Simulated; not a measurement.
How long does r²SCAN take for Hf8CoO16?

The system is a supercell of composition Hf8CoO16. A run at the r²SCAN level (25 atoms, 1×1×1 shifted k mesh) finished in 9.3 s, on one NVIDIA H100 GPU and 2 threads of an AMD EPYC 7R13 (Zen 3). Every run below took under ten seconds.

Cell: 25 atoms, edges of 7.471, 6.784 and 7.336 Å, angles of 63.8°, 65.7° and 61.7°, 11.36 Å³ per atom. Single points with forces, computed with an electronic-structure code. Settings: a 1×1×1 shifted k mesh; spin-polarised; total moment held. Each run used one NVIDIA H100 GPU and 2 threads of an AMD EPYC 7R13 (Zen 3).

Method  Basis                         Gap (eV)  Largest force (eV/Å)  Net moment (μB)  Wall time
LDA     PAW (an earlier set), 420 eV  0.79      –                     1.00             6.2 s
PBE     PAW (an earlier set), 550 eV  1.17      0.018                 1.00             8.0 s
r²SCAN  PAW (an earlier set), 500 eV  1.82      –                     1.00             9.3 s

No ratio to PBE is drawn for r²SCAN, since the runs differ in settings.

Each time is the wall time of a single run on a shared host, where other jobs can slow it. Other jobs may have used the GPU too. The times of the program are those of a development build of December 2026. With spin, its times can include a search for a lower state. Gaps lie between the cell's highest filled and lowest empty level on the k mesh. The 1×1×1 mesh is coarse, and a denser one would cost more. Some runs may not have reached the lowest state. The results hold for the settings shown, and need not be converged.
